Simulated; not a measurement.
How long does CCSD(T) take for C2H5Si?

C2H5Si has 8 atoms, and is taken here with a charge of +1 and with spin multiplicity 1. A run at the CCSD(T)/def2-TZVPP level (174 basis functions) finished in 15 s, on 2 threads of an Arm Neoverse V2.

Neighbour distances: Si–C 1.82 to 2.27 Å, C–C 1.54 Å, C–H 1.09 to 1.15 Å. Single points, run with an electronic-structure code. Settings: def2-TZVPP (174 functions). Each run used 2 threads of an Arm Neoverse V2.

Method     Energy (hartree)  Correlation energy (hartree)  HOMO–LUMO gap (eV)  Wall time  Notes
PBE-D4     −368.15245        –                             –                   1.2 s
r²SCAN-D4  −368.32580        –                             –                   2.5 s
B3LYP-D4   −368.44022        –                             –                   1.7 s
PBE0-D4    −368.19012        –                             4.84                1.7 s
ωB97M-V    −368.34668        –                             –                   5.5 s
CCSD(T)    −367.78236        −0.48595                      –                   15 s       7 frozen orbitals

With matching settings and hardware, r²SCAN-D4 took about 2.0 times as long as PBE-D4, ωB97M-V about 4.4 times and CCSD(T) about 12 times.

The CCSD(T) run was launched with:
    dft run in.yaml --threads 2 --pin off --events-out ev --progress --plain --max-ram 4352MiB

Times are wall-clock times, each measured once on a shared host, where other jobs can slow it. The times of the program are those of a development build of December 2026. Unless noted, its times include a search for a lower state from other starts. The results hold for the settings shown, and need not be converged.
